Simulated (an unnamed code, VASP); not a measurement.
# How long does r²SCAN take for ZnSiS3?

The system is a crystal of composition ZnSiS3. A relaxation of cell and atoms at the r²SCAN+rVV10 level (5 atoms, 6×6×6 k mesh) finished in 7.5 min in VASP, with 1 MPI rank on an Intel Xeon (Emerald Rapids).

Starting cell: 5 atoms, space group Pm-3m, edges of 4.464 Å, angles of 90°, 17.79 Å³ per atom. Relaxation of cell and atoms, run with VASP 6.6.1. Settings: plane waves to 550 eV with PAW (S, Si, Zn); a 6×6×6 k mesh; no spin polarisation. r²SCAN+rVV10 took 7.5 min with 1 MPI rank on an Intel Xeon (Emerald Rapids). Result: relaxed volume 18.01 Å³/atom, no gap.

The time of r²SCAN+rVV10 includes a first relaxation with PBE, which took 64 s.

Starting cell: 20 atoms, space group P1, edges of 6.372, 6.315 and 9.008 Å, angles of 89.5°, 91.3° and 89.9°, 18.12 Å³ per atom. Relaxation of cell and atoms, computed with the unnamed code. Settings: plane waves to 420 eV with PAW; a 4×4×2 k mesh; no spin polarisation; PBEsol on one NVIDIA H100 GPU and 2 threads of an AMD EPYC 7R13 (Zen 3). Result: relaxed volume 16.16 Å³/atom, gap 1.05 eV.

A busy host probably lengthened the run of PBEsol.

Each step of the r²SCAN+rVV10 run was launched with `mpirun -np 1 vasp_std > vasp.out`.

Each time is the wall time of a single run on a host shared with other jobs, which makes it rough. The unnamed code was a development build of December 2026. Gaps are read on the k mesh, which can miss the band edges. The results hold for the settings shown, and need not be converged.
